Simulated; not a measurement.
# Timings for C5H9ClO: HF and r²SCAN

C5H9ClO (SMILES CC1OCC1(C)Cl) has 16 atoms, and is taken here as neutral and with spin multiplicity 1. A run at the r²SCAN-D4/def2-SVP level (147 basis functions) finished in 2.3 s, on 4 threads of an Arm Neoverse V2.

Neighbour distances: C–Cl 1.78 Å, C–O 1.42 to 1.44 Å, C–C 1.51 to 1.54 Å, C–H 1.09 to 1.10 Å. Single points, run with an electronic-structure code. Hardware for each run: 4 threads of an Arm Neoverse V2.
- r²SCAN-D4 (def2-SVP, 147 functions; no search from other starts): 2.3 s; energy −730.81152 hartree
- HF (STO-3G, 48 functions): 0.18 s; energy −720.69853 hartree

No cost ratio is given, since the runs differ in settings.

The r²SCAN-D4/def2-SVP run was launched with `dft run input.yaml --threads 4 --pin off --max-ram 7830MiB --events-out events.jsonl --progress --plain --runs-dir runs`.

Times are wall-clock times, each measured once on a shared host, where other jobs can slow it. The program was a development build of December 2026, and later builds may differ in speed. Unless noted, its times include a search for a lower state from other starts. Results belong to these settings; their convergence is not shown here.
